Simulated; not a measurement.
# The cost of calculations on C3H8O

C3H8O has 12 atoms, and is taken here with a charge of +1 and with spin multiplicity 2. A run at the RPA@PBE/def2-TZVP level (172 basis functions) finished in 23 s, on 1 thread of an Arm Neoverse V2. Every run below took under a minute.

Neighbour distances: C–O 1.40 Å, C–C 1.51 Å, C–H 1.09 to 1.10 Å. Single points, computed with an electronic-structure code. Settings: unrestricted.
- revPBE0-D3(BJ)-ATM (6-31G*, 76 functions): 2.4 s on 1 thread of an Intel Xeon 6975P-C (Granite Rapids); energy −193.91684 hartree
- RPA@PBE (def2-TZVP, 172 functions; 4 frozen orbitals): 23 s on 1 thread of an Arm Neoverse V2; energy −194.00410 hartree, correlation energy −1.21490 hartree

No cost ratio is given, since the runs differ in hardware and settings.

The RPA@PBE/def2-TZVP run was launched with `dft run job.yaml --threads 1 --pin off --max-ram 3480MiB --events-out events.jsonl --progress --plain --runs-dir runs`.

Times are wall-clock times, each measured once on a shared host, where other jobs can slow it. The program was a development build of December 2026, and later builds may differ in speed. Unless noted, its times include a search for a lower state from other starts. The results hold for the settings shown, and need not be converged.
